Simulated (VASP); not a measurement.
Timings for Ag3Al2: PBE and r²SCAN

The system is a slab of composition Ag3Al2. A run at the r²SCAN level (5 atoms, 10×10×1 k mesh) needed 5.4 min in VASP, with 1 MPI rank on an Intel Xeon Platinum 8259CL (Cascade Lake). Every run below took under ten minutes.

Cell: 5 atoms, edges of 2.926, 2.926 and 23.855 Å, angles of 90°, 90° and 120°. Single point with forces and stress, run with VASP 6.6.1. Settings: plane waves to 400 eV with PAW (Ag, Al); a 10×10×1 k mesh; no spin polarisation. PBE took 63 s with 1 MPI rank on an Intel Xeon Platinum 8481C (Sapphire Rapids). Result: no gap, largest force 0.042 eV/Å.

Cell: 5 atoms, edges of 2.926, 2.926 and 23.855 Å, angles of 90°, 90° and 120°. Its atoms' positions may differ from those above. Single point with forces, stress and fields on a grid, run with VASP 6.6.1. Settings: plane waves to 520 eV with PAW (Ag, Al); a 10×10×1 k mesh; no spin polarisation. r²SCAN took 5.4 min with 1 MPI rank on an Intel Xeon Platinum 8259CL (Cascade Lake). Result: no gap, largest force 0.173 eV/Å.

The time of r²SCAN includes a first step with PBE, which took 62 s.

Each step of the r²SCAN run was launched with:
    mpirun -np 1 vasp_std > vasp.out

Times are wall-clock times, each measured once on a shared host, where other jobs can slow it. The results hold for the settings shown, and need not be converged.
